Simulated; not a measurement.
# The cost of calculations on Hf16N

The system is a supercell of composition Hf16N. A run at the r²SCAN level (17 atoms, 3×3×2 k mesh) finished in 6.8 s, on one NVIDIA H100 GPU and 2 threads of an AMD EPYC 7R13 (Zen 3). Every run below took under a minute.

Cell: 17 atoms, edges of 6.411, 6.411 and 10.122 Å, angles of 90°, 90° and 120°, 21.19 Å³ per atom. Single points with forces, computed with an electronic-structure code. Settings: no spin polarisation. Each run used one NVIDIA H100 GPU and 2 threads of an AMD EPYC 7R13 (Zen 3).

| Method | Basis | k mesh | Gap (eV) | Largest force (eV/Å) | Wall time |
| --- | --- | --- | --- | --- | --- |
| PBE | PAW (an earlier set), 420 eV | 6×6×4 | none | 0.066 | 34 s |
| r²SCAN | PAW (an earlier set), 500 eV | 3×3×2 | none | 0.163 | 6.8 s |

No cost ratio is given, since the runs differ in settings.

Times are wall-clock times, each measured once on a host shared with other jobs, which makes it rough. Other jobs may have used the GPU too. The program was a development build of December 2026, and later builds may differ in speed. The results hold for the settings shown, and need not be converged.
